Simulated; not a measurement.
The cost of calculations on C4H8Si2

C4H8Si2 (SMILES C#C[SiH]1CC[SiH2]1) has 14 atoms, and is taken here as neutral and with spin multiplicity 1. A run at the CCSD(T)/def2-SVP level (132 basis functions) finished in 14 s, on 4 threads of an Arm Neoverse V1. Every run below took under a minute.

Neighbour distances include: Si–Si 2.35 Å, Si–C 1.83 to 1.93 Å, C–C 1.23 to 1.56 Å, Si–H 1.51 Å. Single points, computed with an electronic-structure code. Each one ran with 4 threads of an Arm Neoverse V1.

Method   Basis                       Energy (hartree)  Correlation energy (hartree)  Wall time  Notes
MP2      def2-TZVPP (320 functions)  −734.88101        −0.88648                      11 s       14 frozen orbitals
CCSD(T)  def2-SVP (132 functions)    −734.43855        −0.82115                      14 s       14 frozen orbitals

No cost ratio is given, since the runs differ in settings.

Another geometry was used too. Neighbour distances include: Si–Si 2.33 Å, Si–C 1.85 to 1.93 Å, C–C 1.20 to 1.55 Å, Si–H 1.47 Å. Single point, computed with an electronic-structure code. Settings: def2-SVP (132 functions); no search from other starts. r²SCAN-D4 took 1.8 s on 4 threads of an Arm Neoverse V1. Result: energy −735.69107 hartree.

The CCSD(T)/def2-SVP run was launched with:
    dft run input.yaml --threads 4 --pin off --max-ram 7830MiB --events-out events.jsonl --progress --plain --runs-dir runs

Times are wall-clock times, each measured once on a shared host, where other jobs can slow it. The times of the program are those of a development build of December 2026. Unless noted, its times include a search for a lower state from other starts. The results hold for the settings shown, and need not be converged.
